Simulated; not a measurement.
# How long does CCSD(T) take for Ba2S2?

Ba2S2 has 4 atoms, and is taken here with a charge of +1 and with spin multiplicity 4, which need not be its ground state. A run at the CCSD(T)/def2-TZVPP level (164 basis functions) finished in 3.2 min, on 4 threads of an Intel Xeon at 2.5 GHz, building on an earlier run. Every run below took under five minutes.

Neighbour distances: Ba–Ba 5.26 Å, Ba–S 2.97 Å. Single points, computed with an electronic-structure code. Settings: unrestricted; no search from other starts; core potential; started from an earlier run. Each run used 4 threads of an Intel Xeon at 2.5 GHz.

| Method | Basis | Energy (hartree) | Correlation energy (hartree) | Wall time | Notes |
| --- | --- | --- | --- | --- | --- |
| PBE-D4 | def2-TZVP (154 functions) | −846.98408 | – | 4.8 s |  |
| r²SCAN-D4 | def2-TZVP (154 functions) | −847.24675 | – | 12 s |  |
| HSE06-D4 | def2-TZVP (154 functions) | −846.97981 | – | 7.5 s |  |
| PBE0-D4 | def2-TZVP (154 functions) | −846.99427 | – | 8.5 s |  |
| ωB97M-V | def2-TZVP (154 functions) | −847.06640 | – | 68 s |  |
| MP2 | def2-TZVP (154 functions) | −845.85462 | −0.60825 | 6.0 s | 10 frozen orbitals |
| RPA@PBE | def2-TZVP (154 functions) | −846.27026 | −1.09327 | 8.0 s | 10 frozen orbitals |
| CCSD(T) | def2-TZVPP (164 functions) | −845.95914 | −0.71261 | 3.2 min | 10 frozen orbitals |

No ratio to PBE-D4/def2-TZVP is drawn for the higher levels, because of different settings or a start from an earlier run. The T1 diagnostic reaches 0.076, so coupled cluster is less dependable here than usual.

The CCSD(T)/def2-TZVPP run was launched with `dft run in.yaml --threads 4 --pin off --events-out ev --progress --plain --max-ram 3916MiB`.

Each time is the wall time of a single run on a host shared with other jobs, which makes it rough. The times of the program are those of a development build of December 2026. The results hold for the settings shown, and need not be converged.
